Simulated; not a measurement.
How long does HSE06 take for La16O24Cl?

The system is a supercell of composition La16O24Cl with a charge of +1 per cell. A run at the HSE06 level (41 atoms, 1×1×1 shifted k mesh) needed 2.2 min, on 8 threads of an Arm Neoverse V2, building on an earlier run. Every run below took under five minutes.

Cell: 41 atoms, edges of 7.881, 7.881 and 12.376 Å, angles of 90°, 90° and 120°, 16.24 Å³ per atom. Single points with forces, computed with an electronic-structure code. Settings: a 1×1×1 shifted k mesh; no spin polarisation. Each run used 8 threads of an Arm Neoverse V2.

Method  Basis                         Gap (eV)  Largest force (eV/Å)  Wall time  Notes
PBE     PAW (an earlier set), 550 eV  2.10      0.016                 13 s
r²SCAN  PAW (an earlier set), 500 eV  2.41      0.100                 16 s
HSE06   PAW (an earlier set), 420 eV  3.53      0.569                 2.2 min    started from an earlier run; also populations and analysis of states

No ratio to PBE is drawn for r²SCAN or HSE06, since the runs differ in settings. At one k point in this cell, the results of HSE06 may be off.

The HSE06 run was launched with:
    dft run input.yaml --threads 8 --pin off --max-ram 19783MiB --backend cpu --events-out ev --progress --plain --runs-dir out

Times are wall-clock times, each measured once on a shared host, where other jobs can slow it. The program was a development build of December 2026, and later builds may differ in speed. Gaps lie between the cell's highest filled and lowest empty level on the k mesh. The 1×1×1 mesh is coarse, and a denser one would cost more. The results hold for the settings shown, and need not be converged.
